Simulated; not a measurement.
# What HF and r²SCAN cost for Si2PH5F

Si2PH5F (SMILES F[SiH]([SiH2])P) has 9 atoms, and is taken here as neutral and with spin multiplicity 2. A run at the r²SCAN-D4/def2-SVP level (93 basis functions) needed 1.6 s, on 2 threads of an Intel Xeon 6975P-C (Granite Rapids). Every run below took under ten seconds.

Neighbour distances include: Si–P 2.26 Å, Si–Si 2.29 Å, Si–F 1.62 Å, P–H 1.39 Å. Single points, run with an electronic-structure code. Settings: unrestricted. Each one ran with 2 threads of an Intel Xeon 6975P-C (Granite Rapids).

| Method | Basis | Energy (hartree) | Wall time | Notes |
| --- | --- | --- | --- | --- |
| r²SCAN-D4 | def2-SVP (93 functions) | −1022.70048 | 1.6 s | no search from other starts |
| HF | STO-3G (37 functions) | −1009.04736 | 0.18 s |  |

No ratio is drawn from the two times, since the runs differ in settings.

The r²SCAN-D4/def2-SVP run was launched with `dft run input.yaml --threads 2 --pin off --max-ram 4350MiB --events-out events.jsonl --progress --plain --runs-dir runs`.

Each time is the wall time of a single run on a host shared with other jobs, which makes it rough. The program was a development build of December 2026, and later builds may differ in speed. Unless noted, its times include a search for a lower state from other starts. Results belong to these settings; their convergence is not shown here.
